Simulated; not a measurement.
# Timings for CCaGaO: HF and r²SCAN

CCaGaO has 4 atoms, and is taken here with a charge of −1 and with spin multiplicity 1. A run at the r²SCAN-D4/def2-SVPD level (108 basis functions) took 3.6 s, on 2 threads of an Arm Neoverse V1. Every run below took under ten seconds.

Neighbour distances: Ca–Ga 1.87 Å, Ca–O 2.54 Å, Ca–C 1.85 Å, C–O 1.09 Å. Single points, run with an electronic-structure code. Each one ran with 2 threads of an Arm Neoverse V1.
- r²SCAN-D4 (def2-SVPD, 108 functions; no search from other starts): 3.6 s; energy −2714.96107 hartree
- HF (STO-3G, 41 functions): 1.1 s; energy −2681.36405 hartree

No ratio is drawn from the two times, since the runs differ in settings.

The r²SCAN-D4/def2-SVPD run was launched with `dft run input.yaml --threads 2 --pin off --max-ram 4350MiB --events-out events.jsonl --progress --plain --runs-dir runs`.

Times are wall-clock times, each measured once on a host shared with other jobs, which makes it rough. The program was a development build of December 2026, and later builds may differ in speed. Unless noted, its times include a search for a lower state from other starts. Results belong to these settings; their convergence is not shown here.
